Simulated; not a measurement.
# The cost of calculations on C5H8GeS

C5H8GeS (SMILES CC#CC=C[S][GeH3]) has 15 atoms, and is taken here as neutral and with spin multiplicity 1. A run at the r²SCAN-D4/def2-SVP level (160 basis functions) took 2.5 s, on 4 threads of an Arm Neoverse V1. Every run below took under ten seconds.

Neighbour distances include: Ge–S 2.21 Å, C–S 1.75 Å, C–C 1.21 to 1.44 Å, Ge–H 1.50 Å. Single points, run with an electronic-structure code. Hardware for each run: 4 threads of an Arm Neoverse V1.

| Method | Basis | Energy (hartree) | Wall time | Notes |
| --- | --- | --- | --- | --- |
| r²SCAN-D4 | def2-SVP (160 functions) | −2669.79056 | 2.5 s | no search from other starts |
| HF | STO-3G (60 functions) | −2636.53885 | 0.32 s |  |

No cost ratio is given, since the runs differ in settings.

The r²SCAN-D4/def2-SVP run was launched with `dft run input.yaml --threads 4 --pin off --max-ram 7830MiB --events-out events.jsonl --progress --plain --runs-dir runs`.

Each time is the wall time of a single run on a shared host, where other jobs can slow it. The times of the program are those of a development build of December 2026. Unless noted, its times include a search for a lower state from other starts. Results belong to these settings; their convergence is not shown here.
